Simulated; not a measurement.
# How long does r²SCAN take for CHBCu2?

CHBCu2 has 5 atoms, and is taken here as neutral and with spin multiplicity 1. A run at the r²SCAN-D4/def2-SVP level (95 basis functions) took 3.3 s, on 2 threads of an Arm Neoverse V1. Every run below took under ten seconds.

Neighbour distances: Cu–Cu 2.44 Å, Cu–C 1.93 to 1.97 Å, B–C 1.32 Å, Cu–H 1.45 Å. Single points, computed with an electronic-structure code. Each one ran with 2 threads of an Arm Neoverse V1.

| Method | Basis | Energy (hartree) | Wall time | Notes |
| --- | --- | --- | --- | --- |
| r²SCAN-D4 | def2-SVP (95 functions) | −3343.78367 | 3.3 s | no search from other starts |
| HF | STO-3G (47 functions) | −3302.78968 | 6.3 s |  |

No cost ratio is given, since the runs differ in settings.

The r²SCAN-D4/def2-SVP run was launched with `dft run input.yaml --threads 2 --pin off --max-ram 4350MiB --events-out events.jsonl --progress --plain --runs-dir runs`.

Times are wall-clock times, each measured once on a host shared with other jobs, which makes it rough. The program was a development build of December 2026, and later builds may differ in speed. Unless noted, its times include a search for a lower state from other starts. Results belong to these settings; their convergence is not shown here.
